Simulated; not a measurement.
# C2H3GaZn: results and run times by method

C2H3GaZn (SMILES C#[C][GaH][ZnH]) has 7 atoms, and is taken here as neutral and with spin multiplicity 1. A run at the r²SCAN-D4/def2-SVP level (106 basis functions) finished in 3.6 s, on 2 threads of an Intel Xeon at 2.5 GHz (Skylake/Cascade Lake).

Neighbour distances include: Zn–Ga 2.45 Å, Ga–C 1.99 Å, C–C 1.21 Å, Ga–H 1.64 Å. Single points, run with an electronic-structure code. Each one ran with 2 threads of an Intel Xeon at 2.5 GHz (Skylake/Cascade Lake).
- r²SCAN-D4 (def2-SVP, 106 functions; no search from other starts): 3.6 s; energy −3781.53752 hartree
- HF (STO-3G, 49 functions): 9.0 s; energy −3734.54907 hartree

No ratio is drawn from the two times, since the runs differ in settings.

The r²SCAN-D4/def2-SVP run was launched with `dft run input.yaml --threads 2 --pin off --max-ram 4350MiB --events-out events.jsonl --progress --plain --runs-dir runs`.

Each time is the wall time of a single run on a shared host, where other jobs can slow it. The program was a development build of December 2026, and later builds may differ in speed. Unless noted, its times include a search for a lower state from other starts. The results hold for the settings shown, and need not be converged.
